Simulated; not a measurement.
# What MP2 and CCSD(T) cost for C5H8GaN

C5H8GaN has 15 atoms, and is taken here as neutral and with spin multiplicity 1. A run at the CCSD(T)/def2-SVP level (156 basis functions) finished in 54 s, on 4 threads of an Arm Neoverse V1. Every run below took under a minute.

Neighbour distances include: Ga–C 1.98 to 2.05 Å, C–N 1.16 Å, C–C 1.35 to 1.50 Å, Ga–H 1.57 Å. Single points, run with an electronic-structure code. Hardware for each run: 4 threads of an Arm Neoverse V1.

| Method | Basis | Energy (hartree) | Correlation energy (hartree) | Wall time | Notes |
| --- | --- | --- | --- | --- | --- |
| MP2 | def2-TZVPP (346 functions) | −2172.98989 | −1.23880 | 13 s | 15 frozen orbitals |
| CCSD(T) | def2-SVP (156 functions) | −2172.35311 | −1.13002 | 54 s | 15 frozen orbitals |

No cost ratio is given, since the runs differ in settings.

The CCSD(T)/def2-SVP run was launched with `dft run input.yaml --threads 4 --pin off --max-ram 7830MiB --events-out events.jsonl --progress --plain --runs-dir runs`.

Each time is the wall time of a single run on a shared host, where other jobs can slow it. The times of the program are those of a development build of December 2026. Unless noted, its times include a search for a lower state from other starts. The results hold for the settings shown, and need not be converged.
